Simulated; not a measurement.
# C2H7GaOZn: results and run times by method

C2H7GaOZn has 12 atoms, and is taken here with a charge of +1 and with spin multiplicity 2. A run at the B3LYP-D4/def2-TZVPP level (303 basis functions) needed 2.4 s, on one NVIDIA H100 GPU and 2 threads of an AMD EPYC 7R13 (Zen 3).

Neighbour distances include: Zn–Ga 2.45 Å, Ga–C 2.01 Å, C–O 1.39 to 1.41 Å, Ga–H 1.59 Å. Single points, run with an electronic-structure code. Settings: def2-TZVPP (303 functions); unrestricted. Each run used one NVIDIA H100 GPU and 2 threads of an AMD EPYC 7R13 (Zen 3).
- PBE-D4: 2.5 s; energy −3858.88393 hartree
- r²SCAN-D4: 3.2 s; energy −3859.51196 hartree
- B3LYP-D4: 2.4 s; energy −3859.74282 hartree
- PBE0-D4: 2.3 s; energy −3858.94198 hartree
- ωB97M-V: 4.7 s; energy −3859.33222 hartree

No ratio to PBE-D4 is drawn for the higher levels, because of searches for a lower state.

The B3LYP-D4 run was launched with `dft run in.yaml --threads 2 --pin off --events-out ev --progress --plain --max-ram 32768MiB --backend cuda --devices 0, --max-vram 18GiB`.

Each time is the wall time of a single run on a host shared with other jobs, which makes it rough. Other jobs may have used the GPU too. The times of the program are those of a development build of December 2026. Unless noted, its times include a search for a lower state from other starts. Results belong to these settings; their convergence is not shown here.
